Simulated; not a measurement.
# C5H11BS: results and run times by method

C5H11BS (SMILES C=C(C)CBSC) has 18 atoms, and is taken here as neutral and with spin multiplicity 1. A run at the CCSD(T)/def2-SVP level (157 basis functions) took 41 s, on 4 threads of an Arm Neoverse V1.

Neighbour distances include: C–S 1.82 Å, B–S 1.77 Å, C–C 1.34 to 1.50 Å, B–C 1.57 Å. Single points, computed with an electronic-structure code. Each run used 4 threads of an Arm Neoverse V1.
- MP2 (def2-TZVPP, 382 functions; 11 frozen orbitals): 11 s; energy −619.18871 hartree, correlation energy −1.13011 hartree
- CCSD(T) (def2-SVP, 157 functions; 11 frozen orbitals): 41 s; energy −618.71841 hartree, correlation energy −1.03643 hartree

No ratio is drawn from the two times, since the runs differ in settings.

Another geometry was used too. Neighbour distances include: C–S 1.83 Å, B–S 1.76 Å, C–C 1.32 to 1.50 Å, B–C 1.59 Å. Single point, computed with an electronic-structure code. Settings: def2-SVP (157 functions); no search from other starts. r²SCAN-D4 took 2.1 s on 4 threads of an Arm Neoverse V1. Result: energy −619.74492 hartree.

The CCSD(T)/def2-SVP run was launched with `dft run input.yaml --threads 4 --pin off --max-ram 7830MiB --events-out events.jsonl --progress --plain --runs-dir runs`.

Each time is the wall time of a single run on a shared host, where other jobs can slow it. The program was a development build of December 2026, and later builds may differ in speed. Unless noted, its times include a search for a lower state from other starts. Results belong to these settings; their convergence is not shown here.
